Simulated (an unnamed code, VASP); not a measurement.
# CsTlO: results and run times by method

The system is a crystal of composition CsTlO. A relaxation of cell and atoms at the r²SCAN+rVV10 level (6 atoms, 6×6×2 k mesh) finished in 35 s in the unnamed code, on 2 threads of an Arm Neoverse V2.

Starting cell: 6 atoms, space group P6_3/mmc, edges of 4.371, 4.371 and 10.087 Å, angles of 90°, 90° and 120°, 27.82 Å³ per atom. Relaxation of cell and atoms, run with the unnamed code. Settings: plane waves to 500 eV with PAW; a 6×6×2 k mesh; no spin polarisation. r²SCAN+rVV10 took 35 s on 2 threads of an Arm Neoverse V2. Result: relaxed volume 27.82 Å³/atom, no gap.

The cell is the same as at the start above. Single point with forces, stress and fields on a grid, run with VASP 6.6.1. Settings: plane waves to 600 eV with PAW (Cs_sv, O, Tl_d); a 6×6×2 k mesh; no spin polarisation; PBEsol. Result: no gap, pressure 0.0 GPa.

The r²SCAN+rVV10 run was launched with `dft run input.yaml --threads 2 --pin off --max-ram 2211MiB --backend cpu --events-out ev --progress --plain --runs-dir out`.

Times are wall-clock times, each measured once on a host shared with other jobs, which makes it rough. The unnamed code was a development build of December 2026, and later builds may differ in speed. The results hold for the settings shown, and need not be converged.
